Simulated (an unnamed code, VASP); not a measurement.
# Zn at 6 levels of theory: results, times and hardware

The system is a periodic cell of composition Zn. A run at the HSE06 level (3 atoms, 7×7×2 k mesh) took 21 s in the unnamed code, on 2 threads of an Arm Neoverse V2.

Cell: 3 atoms, edges of 2.619, 2.619 and 7.472 Å, angles of 100.6°, 100.6° and 60°, 14.44 Å³ per atom. Single points with forces and stress, run with the unnamed code. Settings: no spin polarisation.

| Method | Basis | k mesh | Gap (eV) | Pressure (GPa) | Largest force (eV/Å) | Wall time | Hardware | Notes |
| --- | --- | --- | --- | --- | --- | --- | --- | --- |
| LDA | all-electron LAPW | 12×12×4 | none | −5.2 | 0.009 | 31 s | 2 threads, Arm Neoverse V2 | also bands on a path |
| PBEsol | all-electron LAPW | 12×12×4 | none | −1.3 | 0.011 | 32 s | 2 threads, Arm Neoverse V2 | also bands on a path |
| r²SCAN | PAW, 500 eV | 12×12×4 | none | −0.1 | 0.005 | 14 s | 2 threads, Arm Neoverse V1 |  |
| HSE06 | PAW, 420 eV | 7×7×2 | none | 3.7 | 0.003 | 21 s | 2 threads, Arm Neoverse V2 | also DOS |
| PBE0 | PAW, 420 eV | 7×7×2 | none | 3.3 | 0.006 | 27 s | 2 threads, Arm Neoverse V2 | also DOS |

No ratio to LDA is drawn for r²SCAN, HSE06 or PBE0, since the runs differ in hardware or settings.

The cell is the same as above. Single points with forces and stress, computed with VASP 6.6.1. Settings: no spin polarisation.

| Method | Basis | k mesh | Gap (eV) | Pressure (GPa) | Largest force (eV/Å) | Hardware | Notes |
| --- | --- | --- | --- | --- | --- | --- | --- |
| PBE | PAW (Zn), 520 eV | 6×6×2 | none | 5.1 | 0.027 | 1 MPI rank, Intel Xeon Platinum 8375C (Ice Lake) |  |
| r²SCAN | PAW (Zn), 520 eV | 7×7×2 | none | −0.4 | 0.015 | 1 MPI rank, Intel Xeon Platinum 8488C (Sapphire Rapids) |  |
| PBE0 | PAW (Zn), 400 eV | 6×6×2 | none | 3.7 | 0.045 | 1 MPI rank, Intel Xeon Platinum 8375C (Ice Lake) | also fields on a grid |

r²SCAN and PBE0 include a first step with PBE.

Starting cell: 3 atoms, edges of 3.120, 3.120 and 7.904 Å, angles of 101.3°, 101.3° and 60°, 21.65 Å³ per atom. Relaxation of cell and atoms, run with VASP 6.6.1. Settings: plane waves to 550 eV with PAW (Zn); an 8×8×4 k mesh; no spin polarisation; r²SCAN with 1 MPI rank on an Intel Xeon. Result: relaxed volume 14.30 Å³/atom, no gap.

r²SCAN includes a first relaxation with PBE.

The HSE06 run was launched with `dft run input.yaml --threads 2 --pin off --max-ram 5632MiB --backend cpu --events-out ev --progress --plain --runs-dir out`.

Times are wall-clock times, each measured once on a host shared with other jobs, which makes it rough. The unnamed code was a development build of December 2026, and later builds may differ in speed. The 6×6×2 mesh is coarse, and a denser one would cost more. Results belong to these settings; their convergence is not shown here.
